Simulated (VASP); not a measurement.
# The cost of calculations on PtNiF6

The system is a supercell of composition PtNiF6. A run at the r²SCAN+U level (8 atoms, 5×5×4 shifted k mesh) took 28 min in VASP, with 1 MPI rank on an Intel Xeon.

Cell: 8 atoms, edges of 4.846, 5.018 and 5.024 Å, angles of 63.6°, 117.5° and 122.5°, 11.02 Å³ per atom. Single points with forces, stress and populations, computed with VASP 6.6.1. Settings: a 5×5×4 shifted k mesh; spin-polarised.

| Method | Basis | Gap (eV) | Pressure (GPa) | Largest force (eV/Å) | Net moment (μB) | Wall time | Hardware | Notes |
| --- | --- | --- | --- | --- | --- | --- | --- | --- |
| PBE+U | PAW (F, Ni, Pt), 520 eV | none | 51.3 | 26.032 | 0.47 | 11 min | 1 MPI rank, AMD EPYC (Zen 5) | U = 4.22 eV on Ni |
| r²SCAN+U | PAW (F, Ni, Pt), 580 eV | 0.33 | 46.6 | 25.219 | 0.00 | 28 min | 1 MPI rank, Intel Xeon | U = 2.74 eV on Ni |

No cost ratio is given, since the runs differ in hardware and settings. The forces show that the atoms are well away from equilibrium. The time of r²SCAN+U includes a first step with PBE, which took 7.2 min.

Each step of the r²SCAN+U run was launched with `mpirun -np 1 vasp_std > vasp.out`.

Each time is the wall time of a single run on a shared host, where other jobs can slow it. Gaps lie between the cell's highest filled and lowest empty level on the k mesh. The results hold for the settings shown, and need not be converged.
